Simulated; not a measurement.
# CH7GeNSi at 2 levels of theory: results, times and hardware

CH7GeNSi (SMILES [CH2]1[SiH2][NH2+][GeH-]1) has 11 atoms, and is taken here as neutral and with spin multiplicity 1. A run at the r²SCAN-D4/def2-SVP level (113 basis functions) finished in 2.4 s, on 2 threads of an Arm Neoverse V1. Every run below took under ten seconds.

Neighbour distances include: Ge–N 2.29 Å, Ge–C 2.09 Å, Si–N 1.80 Å, Si–C 1.87 Å. Single points, computed with an electronic-structure code. Hardware for each run: 2 threads of an Arm Neoverse V1.

| Method | Basis | Energy (hartree) | Wall time | Notes |
| --- | --- | --- | --- | --- |
| r²SCAN-D4 | def2-SVP (113 functions) | −2463.05829 | 2.4 s | no search from other starts |
| HF | STO-3G (44 functions) | −2432.57216 | 0.24 s |  |

No ratio is drawn from the two times, since the runs differ in settings.

The r²SCAN-D4/def2-SVP run was launched with `dft run input.yaml --threads 2 --pin off --max-ram 4350MiB --events-out events.jsonl --progress --plain --runs-dir runs`.

Each time is the wall time of a single run on a host shared with other jobs, which makes it rough. The program was a development build of December 2026, and later builds may differ in speed. Unless noted, its times include a search for a lower state from other starts. Results belong to these settings; their convergence is not shown here.
